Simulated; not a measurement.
# How long does CCSD(T) take for CH5MgO?

CH5MgO (SMILES [CH3][Mg][OH2+]) has 8 atoms, and is taken here with a charge of +1 and with spin multiplicity 1. A run at the CCSD(T)/def2-TZVPP level (164 basis functions) needed 37 s, on 2 threads of an Arm Neoverse V1. Every run below took under a minute.

Neighbour distances: Mg–O 2.01 Å, Mg–C 2.05 Å, O–H 0.97 Å, C–H 1.09 Å. Single points, run with an electronic-structure code. Settings: def2-TZVPP (164 functions). Hardware for each run: 2 threads of an Arm Neoverse V1.

| Method | Energy (hartree) | Correlation energy (hartree) | HOMO–LUMO gap (eV) | Wall time | Notes |
| --- | --- | --- | --- | --- | --- |
| PBE-D4 | −315.98346 | – | – | 1.9 s |  |
| r²SCAN-D4 | −316.15614 | – | – | 3.2 s |  |
| B3LYP-D4 | −316.27996 | – | – | 1.9 s |  |
| PBE0-D4 | −316.01066 | – | 5.43 | 1.8 s |  |
| ωB97M-V | −316.18088 | – | – | 7.0 s |  |
| CCSD(T) | −315.77413 | −0.67243 | – | 37 s | 3 frozen orbitals |

At the same numerical settings on the same kind of machine, r²SCAN-D4 took about 1.7 times as long as PBE-D4, ωB97M-V about 3.8 times and CCSD(T) about 20 times.

The CCSD(T) run was launched with `dft run in.yaml --threads 2 --pin off --events-out ev --progress --plain --max-ram 4352MiB`.

Each time is the wall time of a single run on a shared host, where other jobs can slow it. The times of the program are those of a development build of December 2026. Unless noted, its times include a search for a lower state from other starts. The results hold for the settings shown, and need not be converged.
